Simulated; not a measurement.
# How long does CCSD(T) take for CH7SSi?

CH7SSi has 10 atoms, and is taken here with a charge of +1 and with spin multiplicity 1. A run at the CCSD(T)/def2-TZVPP level (213 basis functions) finished in 59 s, on 2 threads of an Arm Neoverse V2. Every run below took under five minutes.

Neighbour distances include: C–S 1.79 Å, Si–C 1.93 Å, S–H 1.35 Å, Si–H 1.48 Å. Single points, computed with an electronic-structure code. Settings: def2-TZVPP (213 functions). Hardware for each run: 2 threads of an Arm Neoverse V2.

| Method | Energy (hartree) | Correlation energy (hartree) | HOMO–LUMO gap (eV) | Wall time | Notes |
| --- | --- | --- | --- | --- | --- |
| PBE-D4 | −729.35609 | – | – | 2.4 s |  |
| r²SCAN-D4 | −729.65788 | – | – | 4.9 s |  |
| B3LYP-D4 | −729.79535 | – | – | 3.0 s |  |
| PBE0-D4 | −729.42931 | – | 8.31 | 3.4 s |  |
| ωB97M-V | −729.65396 | – | – | 10 s |  |
| CCSD(T) | −728.72798 | −0.55678 | – | 59 s | 11 frozen orbitals |

On like hardware and at like settings, r²SCAN-D4 took about 2.0 times as long as PBE-D4, ωB97M-V about 4.2 times and CCSD(T) about 25 times.

The CCSD(T) run was launched with `dft run in.yaml --threads 2 --pin off --events-out ev --progress --plain --max-ram 4352MiB`.

Times are wall-clock times, each measured once on a host shared with other jobs, which makes it rough. The times of the program are those of a development build of December 2026. Unless noted, its times include a search for a lower state from other starts. The results hold for the settings shown, and need not be converged.
